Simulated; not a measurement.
# What HF and r²SCAN cost for C3H6BFO2

C3H6BFO2 (SMILES CC1OBOC1F) has 13 atoms, and is taken here as neutral and with spin multiplicity 1. A run at the r²SCAN-D4/def2-SVP level (128 basis functions) needed 3.6 s, on 2 threads of an Intel Xeon.

Neighbour distances include: C–F 1.37 Å, C–O 1.38 to 1.42 Å, B–O 1.35 to 1.37 Å, C–C 1.52 to 1.56 Å. Single points, computed with an electronic-structure code. Each one ran with 2 threads of an Intel Xeon.

| Method | Basis | Energy (hartree) | Wall time | Notes |
| --- | --- | --- | --- | --- |
| r²SCAN-D4 | def2-SVP (128 functions) | −392.66411 | 3.6 s | no search from other starts |
| HF | STO-3G (41 functions) | −385.95027 | 0.68 s |  |

No cost ratio is given, since the runs differ in settings.

The r²SCAN-D4/def2-SVP run was launched with `dft run input.yaml --threads 2 --pin off --max-ram 4350MiB --events-out events.jsonl --progress --plain --runs-dir runs`.

Times are wall-clock times, each measured once on a host shared with other jobs, which makes it rough. The times of the program are those of a development build of December 2026. Unless noted, its times include a search for a lower state from other starts. The results hold for the settings shown, and need not be converged.
